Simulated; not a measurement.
CHGaO2 at 2 levels of theory: results, times and hardware

CHGaO2 (SMILES O=C[O][Ga]) has 5 atoms, and is taken here as neutral and with spin multiplicity 1. A run at the r²SCAN-D4/def2-SVP level (79 basis functions) needed 3.3 s, on 1 thread of an Intel Xeon at 2.5 GHz (Skylake/Cascade Lake). Every run below took under ten seconds.

Neighbour distances: Ga–O 1.81 Å, C–O 1.20 to 1.31 Å, C–H 1.11 Å. Single points, computed with an electronic-structure code. Hardware for each run: 1 thread of an Intel Xeon at 2.5 GHz (Skylake/Cascade Lake).

Method     Basis                    Energy (hartree)  Wall time  Notes
r²SCAN-D4  def2-SVP (79 functions)  −2113.55370       3.3 s      no search from other starts
HF         STO-3G (34 functions)    −2086.50502       4.5 s

No ratio is drawn from the two times, since the runs differ in settings.

The r²SCAN-D4/def2-SVP run was launched with:
    dft run input.yaml --threads 1 --pin off --max-ram 2610MiB --events-out events.jsonl --progress --plain --runs-dir runs

Times are wall-clock times, each measured once on a shared host, where other jobs can slow it. The times of the program are those of a development build of December 2026. Unless noted, its times include a search for a lower state from other starts. The results hold for the settings shown, and need not be converged.
